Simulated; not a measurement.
# How long does r²SCAN take for Sr2NiS3?

The system is a crystal of composition Sr2NiS3. A run at the r²SCAN level (6 atoms, 8×8×4 k mesh) took 4.7 min, on 1 thread of an Intel Xeon at 2.5 GHz (Skylake/Cascade Lake). Every run below took under ten minutes.

Cell: 6 atoms, space group P4/mmm, edges of 4.358, 4.358 and 7.641 Å, angles of 90°, 24.19 Å³ per atom. Single points with forces, stress and populations, run with an electronic-structure code. Settings: an 8×8×4 k mesh; spin-polarised. Each run used 1 thread of an Intel Xeon at 2.5 GHz (Skylake/Cascade Lake).

| Method | Basis | Gap (eV) | Pressure (GPa) | Largest force (eV/Å) | Net moment (μB) | Wall time | Notes |
| --- | --- | --- | --- | --- | --- | --- | --- |
| PBE | PAW, 420 eV | none | 0.0 | 0.003 | 0.26 | 5.4 min | also bands on a path, DOS, Bader charges and fields on a grid |
| r²SCAN | PAW, 500 eV | none | −0.8 | 0.012 | 0.16 | 4.7 min |  |

No cost ratio is given, since the runs differ in settings.

The r²SCAN run was launched with `dft run input.yaml --threads 1 --pin off --max-ram 2560MiB --backend cpu --events-out ev --progress --plain --runs-dir out`.

Each time is the wall time of a single run on a shared host, where other jobs can slow it. The program was a development build of December 2026, and later builds may differ in speed. With spin, its times can include a search for a lower state. Some runs may not have reached the lowest state. The results hold for the settings shown, and need not be converged.
